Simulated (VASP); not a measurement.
# The cost of calculations on KMg2Bi2

The system is a crystal of composition KMg2Bi2. A run at the HSE06 level (5 atoms, 3×3×1 k mesh) finished in 5.5 min in VASP, with 1 MPI rank on an Intel Xeon Platinum 8559C (Emerald Rapids).

Cell: 5 atoms, space group P-3m1, edges of 4.886, 4.886 and 8.264 Å, angles of 90°, 90° and 60°, 34.17 Å³ per atom. Single point with forces, stress and fields on a grid, run with VASP 6.6.1. Settings: plane waves to 520 eV with PAW (Bi_d, K_sv, Mg); a 3×3×1 k mesh; no spin polarisation. HSE06 took 5.5 min with 1 MPI rank on an Intel Xeon Platinum 8559C (Emerald Rapids). Result: no gap, pressure −0.5 GPa, largest force 0.310 eV/Å.

The time of HSE06 includes a first step with PBE, which took 21 s. A busy host probably lengthened the run of HSE06.

Another cell: 5 atoms, space group P-3m1, edges of 4.738, 4.738 and 8.933 Å, angles of 90°, 90° and 60°, 34.73 Å³ per atom. Single point with forces and stress, computed with VASP 6.6.1. Settings: plane waves to 660 eV with PAW (Bi_d, K_sv, Mg); an 8×8×4 k mesh; no spin polarisation. r²SCAN took 12 min with 1 MPI rank on an Intel Xeon. Result: no gap, pressure −0.1 GPa, largest force 0.019 eV/Å.

The time of r²SCAN includes a first step with PBE, which took 3.1 min.

Each step of the HSE06 run was launched with `mpirun -np 1 vasp_std > vasp.out`.

Times are wall-clock times, each measured once on a shared host, where other jobs can slow it. The 3×3×1 mesh is coarse, and a denser one would cost more. Results belong to these settings; their convergence is not shown here.
